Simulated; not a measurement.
# How long does r²SCAN take for ZrAg4N2?

The system is a crystal of composition ZrAg4N2. A run at the r²SCAN level (7 atoms, 8×8×4 k mesh) needed 23 s, on 1 thread of an AMD EPYC 9R45 (Zen 5). Every run below took under five minutes.

Cell: 7 atoms, space group P4mm, edges of 4.193, 4.193 and 7.292 Å, angles of 90°, 18.32 Å³ per atom. Single points with forces and stress, run with an electronic-structure code. Settings: an 8×8×4 k mesh; no spin polarisation. Each one ran with 1 thread of an AMD EPYC 9R45 (Zen 5).
- PBE (plane waves to 420 eV with PAW; also bands on a path, DOS, Bader charges, populations and fields on a grid): 78 s; no gap, pressure 0.0 GPa, largest force 0.004 eV/Å
- r²SCAN (plane waves to 500 eV with PAW): 23 s; no gap, pressure −2.2 GPa, largest force 0.053 eV/Å

No cost ratio is given, since the runs differ in settings.

The r²SCAN run was launched with `dft run input.yaml --threads 1 --pin off --max-ram 2560MiB --backend cpu --events-out ev --progress --plain --runs-dir out`.

Each time is the wall time of a single run on a shared host, where other jobs can slow it. The times of the program are those of a development build of December 2026. Results belong to these settings; their convergence is not shown here.
